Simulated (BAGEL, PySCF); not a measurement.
# C2H4F2Si at 4 levels of theory: results, times and hardware

C2H4F2Si (SMILES C=C[SiH](F)F) has 9 atoms, and is taken here as neutral and with spin multiplicity 1. A run at the B3LYP/6-31G* level (82 basis functions) took 11 s in BAGEL, on 1 thread of an Arm Neoverse V1. Every run below took under a minute.

Neighbour distances include: Si–F 1.59 Å, Si–C 1.84 Å, C–C 1.33 Å, Si–H 1.48 Å. Single points, run with BAGEL 1.2.2. Settings: 6-31G* (82 functions); density fitting with qzvpp-jkfit. Each one ran with 1 thread of an Arm Neoverse V1.
- HF: 2.0 s; energy −565.97162 hartree, HOMO–LUMO gap 14.22 eV, dipole 2.40 D
- B3LYP: 11 s; energy −567.89248 hartree, HOMO–LUMO gap 7.30 eV, dipole 2.10 D
- PBE0: 11 s; energy −567.46286 hartree, HOMO–LUMO gap 7.78 eV, dipole 2.14 D

No ratio to HF is drawn for B3LYP or PBE0, because of a very short run.

The geometry is the same as above. Single point, run with PySCF 2.14.0. Settings: cc-pVDZ (94 functions). HCTH407 took 24 s on 1 thread of an Intel Xeon at 2.5 GHz (Skylake/Cascade Lake). Result: energy −567.85810 hartree, HOMO–LUMO gap 5.57 eV, dipole 2.07 D.

The B3LYP/6-31G* run was launched with `BAGEL_NUM_THREADS=1 BAGEL job.json > job.out`.

Each time is the wall time of a single run on a host shared with other jobs, which makes it rough. Results belong to these settings; their convergence is not shown here.
